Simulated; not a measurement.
# How long does CCSD(T) take for CH4ClO2V?

CH4ClO2V (SMILES [CH3][V](=[O])([OH])[Cl]) has 9 atoms, and is taken here as neutral and with spin multiplicity 1. A run at the CCSD(T)/def2-TZVPP level (255 basis functions) needed 4.0 min, on 4 threads of an AMD EPYC 7B13 (Zen 3). Every run below took under five minutes.

Neighbour distances include: V–Cl 2.16 Å, V–O 1.55 to 1.76 Å, V–C 2.00 Å, O–H 0.96 Å. Single points, computed with an electronic-structure code. Hardware for each run: 4 threads of an AMD EPYC 7B13 (Zen 3).

| Method | Basis | Energy (hartree) | Correlation energy (hartree) | HOMO–LUMO gap (eV) | Dipole (D) | Wall time | Notes |
| --- | --- | --- | --- | --- | --- | --- | --- |
| LDA | def2-TZVPP (255 functions) | −1590.37612 | – | 3.12 | – | 1.6 s |  |
| BLYP-D4 | def2-TZVPP (255 functions) | −1595.45110 | – | 3.20 | – | 2.7 s |  |
| B97M-V | def2-TZVPP (255 functions) | −1595.01943 | – | 3.78 | – | 9.0 s |  |
| r²SCAN-D4 | def2-TZVPP (255 functions) | −1595.27917 | – | 3.62 | 2.82 | 5.5 s | also forces |
| BHLYP-D4 | def2-TZVPP (255 functions) | −1595.21236 | – | 8.41 | – | 4.1 s |  |
| HSE06-D4 | def2-TZVPP (255 functions) | −1594.80259 | – | 4.97 | – | 4.1 s |  |
| PBE0-D4 | def2-TZVPP (255 functions) | −1594.82734 | – | 5.76 | – | 3.6 s |  |
| PBE-QIDH | def2-TZVPP (255 functions) | −1594.60742 | – | – | – | 11 s | 13 frozen orbitals |
| MP2 | def2-QZVPP (454 functions) | −1594.04445 | −1.60866 | – | – | 24 s | 13 frozen orbitals |
| RPA@PBE | def2-TZVPP (255 functions) | −1594.48181 | −2.20019 | – | – | 8.0 s | 13 frozen orbitals |
| CCSD(T) | def2-TZVPP (255 functions) | −1593.93186 | −1.53495 | – | – | 4.0 min | 13 frozen orbitals |

On like hardware and at like settings, PBE-QIDH/def2-TZVPP took about 6.5 times as long as LDA/def2-TZVPP, RPA@PBE/def2-TZVPP about 5.0 times and CCSD(T)/def2-TZVPP about 150 times. No ratio to LDA/def2-TZVPP is drawn for r²SCAN-D4/def2-TZVPP or MP2/def2-QZVPP, since the runs differ in settings.

The CCSD(T)/def2-TZVPP run was launched with `dft run in.yaml --threads 4 --pin off --events-out ev --progress --plain --max-ram 10444MiB`.

Times are wall-clock times, each measured once on a host shared with other jobs, which makes it rough. The times of the program are those of a development build of December 2026. Unless noted, its times include a search for a lower state from other starts. Results belong to these settings; their convergence is not shown here.
